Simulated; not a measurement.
# The cost of calculations on Cs4PbSn3I12

The system is a periodic cell of composition Cs4PbSn3I12. A run at the HSE06 level (40 atoms, 1×1×1 shifted k mesh) finished in 85 s, on one NVIDIA H100 GPU and 4 threads of an AMD EPYC 7R13 (Zen 3). Every run below took under five minutes.

Cell: 40 atoms, space group P1, edges of 12.367 Å, angles of 90°, 47.29 Å³ per atom. Single points with forces, populations and analysis of states, run with an electronic-structure code. Settings: a 1×1×1 shifted k mesh; no spin polarisation; symmetry off.
- PBEsol (plane waves to 420 eV with PAW; also stress): 94 s on 4 threads of an AMD EPYC 7R13 (Zen 3); gap 2.29 eV, largest force 0.564 eV/Å
- r²SCAN (plane waves to 500 eV with PAW): 2.4 min on 4 threads of an AMD EPYC 7R13 (Zen 3); gap 2.48 eV, largest force 0.617 eV/Å
- HSE06 (plane waves to 420 eV with PAW): 85 s on one NVIDIA H100 GPU and 4 threads of an AMD EPYC 7R13 (Zen 3); gap 2.90 eV, largest force 0.593 eV/Å

No ratio to PBEsol is drawn for r²SCAN or HSE06, since the runs differ in hardware or settings. From PBEsol to HSE06 the gap goes from 2.29 to 2.90 eV. The forces show that the atoms are well away from equilibrium.

The HSE06 run was launched with `dft run in.yaml --threads 4 --pin off --max-ram 42750MiB --runs-dir r --events-out ev --progress --plain --backend cuda --devices 0, --max-vram 37GiB`.

Each time is the wall time of a single run on a host shared with other jobs, which makes it rough. Other jobs may have used the GPU too. The program was a development build of December 2026, and later builds may differ in speed. Gaps are read on the k mesh, which can miss the band edges. The results hold for the settings shown, and need not be converged.
